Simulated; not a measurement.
How long does HSE06 take for Hf31AsHO64?

The system is a supercell of composition Hf31AsHO64 with a charge of −1 per cell. A run at the HSE06 level (97 atoms, 1×1×1 k mesh) took 74 s, on one NVIDIA H100 GPU and 4 threads of an AMD EPYC 7R13 (Zen 3), building on an earlier run.

Cell: 97 atoms, edges of 10.589, 11.438 and 10.203 Å, angles of 90°, 90° and 62.4°, 11.29 Å³ per atom. Single points with forces, run with an electronic-structure code. Settings: spin-polarised; total moment held. Each run used one NVIDIA H100 GPU and 4 threads of an AMD EPYC 7R13 (Zen 3).

Method  Basis                         k mesh         Gap (eV)  Largest force (eV/Å)  Net moment (μB)  Wall time  Notes
PBE     PAW (an earlier set), 420 eV  2×2×2 shifted  0.76      0.043                 1.00             39 s       started from an earlier run; also populations, field gradients and analysis of states
r²SCAN  PAW (an earlier set), 500 eV  1×1×1          1.27      0.557                 1.00             6.3 s
HSE06   PAW (an earlier set), 420 eV  1×1×1          2.01      0.637                 1.00             74 s       started from an earlier run; also populations, field gradients and analysis of states

No ratio to PBE is drawn for r²SCAN or HSE06, since the runs differ in settings.

Times are wall-clock times, each measured once on a shared host, where other jobs can slow it. Other jobs may have used the GPU too. The program was a development build of December 2026, and later builds may differ in speed. With spin, its times can include a search for a lower state. Gaps lie between the cell's highest filled and lowest empty level on the k mesh. Results belong to these settings; their convergence is not shown here.
